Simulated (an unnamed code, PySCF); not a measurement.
# C5H5BrN2: results and run times by method

C5H5BrN2 (SMILES Cc1cc(Br)cnn1) has 13 atoms, and is taken here as neutral and with spin multiplicity 1.

Neighbour distances include: C–Br 1.91 Å, N–N 1.30 Å, C–N 1.31 to 1.32 Å, C–C 1.38 to 1.49 Å. Single points, computed with the unnamed code. Each run used 4 threads of an Arm Neoverse V1.

| Method | Basis | Energy (hartree) | Wall time | Notes |
| --- | --- | --- | --- | --- |
| r²SCAN-D4 | def2-SVP (155 functions) | −2876.44677 | 2.9 s | no search from other starts |
| HF | STO-3G (58 functions) | −2842.03340 | 0.32 s |  |

No ratio is drawn from the two times, since the runs differ in settings.

Neighbour distances include: C–Br 1.91 Å, N–N 1.30 Å, C–N 1.31 to 1.32 Å, C–C 1.38 to 1.49 Å. NMR calculation with field gradients and fields on a grid, run with PySCF 2.14.0 (with in-house routines). Settings: pcSseg-1 (185 functions); density fitting; PBE0. Result: mean C shielding 60.8 ppm, mean H shielding 26.54 ppm, HOMO–LUMO gap 5.19 eV.

The r²SCAN-D4/def2-SVP run was launched with `dft run input.yaml --threads 4 --pin off --max-ram 7830MiB --events-out events.jsonl --progress --plain --runs-dir runs`.

Times are wall-clock times, each measured once on a host shared with other jobs, which makes it rough. The times of the unnamed code are those of a development build of December 2026. Unless noted, its times include a search for a lower state from other starts. The results hold for the settings shown, and need not be converged.
